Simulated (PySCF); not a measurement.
# C4H9F3O3SSi: results and run times by method

C4H9F3O3SSi (SMILES C[Si](C)(C)OS(=O)(=O)C(F)(F)F) has 21 atoms, and is taken here as neutral and with spin multiplicity 1. An NMR calculation at the PBE0/pcSseg-1 level (263 basis functions) needed 90 s in PySCF, on 2 threads of an Intel Xeon Platinum 8259CL (Cascade Lake). Every run below took under five minutes.

Neighbour distances include: S–O 1.44 to 1.57 Å, Si–O 1.76 Å, C–S 1.85 Å, Si–C 1.86 Å. NMR calculations, computed with PySCF 2.14.0 (with in-house routines). Settings: pcSseg-1 (263 functions); density fitting. Each one ran with 2 threads of an Intel Xeon Platinum 8259CL (Cascade Lake).
- B97-2: 99 s; mean C shielding 152.4 ppm, mean H shielding 30.88 ppm, HOMO–LUMO gap 9.33 eV
- PBE0 (also field gradients): 90 s; mean C shielding 152.6 ppm, mean H shielding 30.76 ppm, HOMO–LUMO gap 9.66 eV

No ratio is drawn from the two times, since the runs differ in settings.

Times are wall-clock times, each measured once on a shared host, where other jobs can slow it. Results belong to these settings; their convergence is not shown here.
